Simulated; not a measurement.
# Timings for C4H10Te: HF and r²SCAN

C4H10Te (SMILES C[Te]C(C)C) has 15 atoms, and is taken here as neutral and with spin multiplicity 1. A run at the r²SCAN-D4/def2-SVP level (132 basis functions) finished in 5.1 s, on 2 threads of an Arm Neoverse N1.

Neighbour distances: C–Te 2.16 to 2.19 Å, C–C 1.52 Å, C–H 1.08 to 1.09 Å. Single points, run with an electronic-structure code. Each run used 2 threads of an Arm Neoverse N1.

| Method | Basis | Energy (hartree) | Wall time | Notes |
| --- | --- | --- | --- | --- |
| r²SCAN-D4 | def2-SVP (132 functions) | −426.33707 | 5.1 s | no search from other starts; core potential |
| HF | STO-3G (57 functions) | −6702.59184 | 0.89 s |  |

No cost ratio is given, since the runs differ in settings.

The r²SCAN-D4/def2-SVP run was launched with `dft run input.yaml --threads 2 --pin off --max-ram 4350MiB --events-out events.jsonl --progress --plain --runs-dir runs`.

Times are wall-clock times, each measured once on a shared host, where other jobs can slow it. The program was a development build of December 2026, and later builds may differ in speed. Unless noted, its times include a search for a lower state from other starts. Results belong to these settings; their convergence is not shown here.
